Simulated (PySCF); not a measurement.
# C8H11BO: results and run times by method

C8H11BO (SMILES CCOC1=CBC=CC=C1) has 21 atoms, and is taken here as neutral and with spin multiplicity 1. An NMR calculation at the PBE0/pcSseg-1 level (225 basis functions) needed 40 s in PySCF, on 1 thread of an Arm Neoverse V2. Every run below took under a minute.

Neighbour distances include: C–O 1.35 to 1.41 Å, C–C 1.37 to 1.51 Å, B–C 1.51 to 1.53 Å, C–H 1.09 to 1.11 Å. NMR calculations, computed with PySCF 2.14.0 (with in-house routines). Settings: pcSseg-1 (225 functions); density fitting. Each one ran with 1 thread of an Arm Neoverse V2.
- PBE0 (continuum solvent, dichloromethane): 40 s; mean C shielding 60.6 ppm, mean H shielding 25.95 ppm, HOMO–LUMO gap 4.95 eV
- ωB97X-D: 56 s; mean C shielding 60.9 ppm, mean H shielding 26.23 ppm, HOMO–LUMO gap 8.28 eV

No cost ratio is given, since the runs differ in settings.

Each time is the wall time of a single run on a shared host, where other jobs can slow it. The results hold for the settings shown, and need not be converged.
